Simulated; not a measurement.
# Timings for SiPH3: PBE, CCSD(T) and more

SiPH3 has 5 atoms, and is taken here as neutral and with spin multiplicity 1. A run at the CCSD(T)/cc-pVDZ level (51 basis functions) took 8.5 s, on 1 thread of an Arm Neoverse V2. Every run below took under a minute.

Neighbour distances: Si–P 2.25 Å, P–H 1.42 Å, Si–H 1.49 Å. Single points, run with an electronic-structure code. Settings: cc-pVDZ (51 functions); unrestricted. Each one ran with 1 thread of an Arm Neoverse V2.

| Method | Energy (hartree) | Correlation energy (hartree) | Dipole (D) | Wall time | Notes |
| --- | --- | --- | --- | --- | --- |
| PBE | −632.24358 | – | – | 4.9 s |  |
| r²SCAN | −632.50662 | – | 0.71 | 16 s | also forces |
| HF | −631.35848 | – | – | 1.2 s |  |
| B3LYP | −632.59810 | – | – | 7.0 s |  |
| PBE0 | −632.30672 | – | 0.68 | 6.5 s | also forces |
| r²SCANh | −632.50421 | – | – | 12 s |  |
| PBE-QIDH | −632.11155 | – | – | 9.0 s | 10 frozen orbitals |
| MP2 | −631.54184 | −0.18336 | – | 2.1 s | 10 frozen orbitals; also forces |
| RPA@PBE | −631.71535 | −0.38031 | – | 13 s | 10 frozen orbitals |
| CCSD(T) | −631.58980 | −0.23132 | – | 8.5 s | 10 frozen orbitals; also forces |

No ratio to PBE is drawn for the higher levels, because of different settings or searches for a lower state. ⟨S²⟩ of the unrestricted determinant reaches 1.02, against 0.00 for a pure spin state. MP2 gives 79 % of the correlation energy of CCSD(T).

The CCSD(T) run was launched with `dft run in.yaml --threads 1 --pin off --events-out ev --progress --plain --max-ram 2393MiB`.

Times are wall-clock times, each measured once on a host shared with other jobs, which makes it rough. The program was a development build of December 2026, and later builds may differ in speed. Unless noted, its times include a search for a lower state from other starts. Results belong to these settings; their convergence is not shown here.
